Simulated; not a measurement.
# How long does PBE0 take for CH5GaSi?

CH5GaSi (SMILES [SiH3][CH2][Ga]) has 8 atoms, and is taken here as neutral and with spin multiplicity 3, which need not be its ground state. A run at the PBE0/def2-TZVPD level (179 basis functions) finished in 2.0 min, on 1 thread of an Arm Neoverse V1. Every run below took under five minutes.

Neighbour distances: Ga–C 2.07 Å, Si–C 1.87 Å, Si–H 1.49 Å, C–H 1.10 Å. Single point, run with an electronic-structure code. Settings: def2-TZVPD (179 functions); unrestricted. PBE0 took 2.0 min on 1 thread of an Arm Neoverse V1. Result: energy −2254.95458 hartree.

Another geometry was used too. Neighbour distances: Ga–C 2.16 Å, Si–C 1.89 Å, Si–H 1.47 to 1.48 Å, C–H 1.10 Å. Single point, run with an electronic-structure code. Settings: def2-SVP (89 functions); unrestricted; no search from other starts. r²SCAN-D4 took 35 s on 1 thread of an Arm Neoverse V1. Result: energy −2254.92580 hartree.

The PBE0/def2-TZVPD run was launched with `dft run input.yaml --threads 1 --pin off --max-ram 2610MiB --events-out events.jsonl --progress --plain --runs-dir runs`.

Times are wall-clock times, each measured once on a shared host, where other jobs can slow it. The program was a development build of December 2026, and later builds may differ in speed. Unless noted, its times include a search for a lower state from other starts. The results hold for the settings shown, and need not be converged.
